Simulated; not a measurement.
# The cost of calculations on IrAl6

The system is a crystal of composition IrAl6. A run at the r²SCAN level (7 atoms, 6×6×6 k mesh) needed 40 s, on 1 thread of an Intel Xeon at 2.5 GHz (Skylake/Cascade Lake). Every run below took under a minute.

Cell: 7 atoms, space group R-3, edges of 4.825 Å, angles of 99.6°, 15.28 Å³ per atom. Single points with forces and stress, computed with an electronic-structure code. Settings: a 6×6×6 k mesh; no spin polarisation. Each one ran with 1 thread of an Intel Xeon at 2.5 GHz (Skylake/Cascade Lake).

| Method | Basis | Gap (eV) | Pressure (GPa) | Largest force (eV/Å) | Wall time |
| --- | --- | --- | --- | --- | --- |
| PBE | PAW, 420 eV | none | 0.0 | 0.008 | 21 s |
| r²SCAN | PAW, 500 eV | none | −3.2 | 0.025 | 40 s |

No ratio is drawn from the two times, since the runs differ in settings.

The r²SCAN run was launched with `dft run input.yaml --threads 1 --pin off --max-ram 2560MiB --backend cpu --events-out ev --progress --plain --runs-dir out`.

Times are wall-clock times, each measured once on a shared host, where other jobs can slow it. The times of the program are those of a development build of December 2026. Results belong to these settings; their convergence is not shown here.
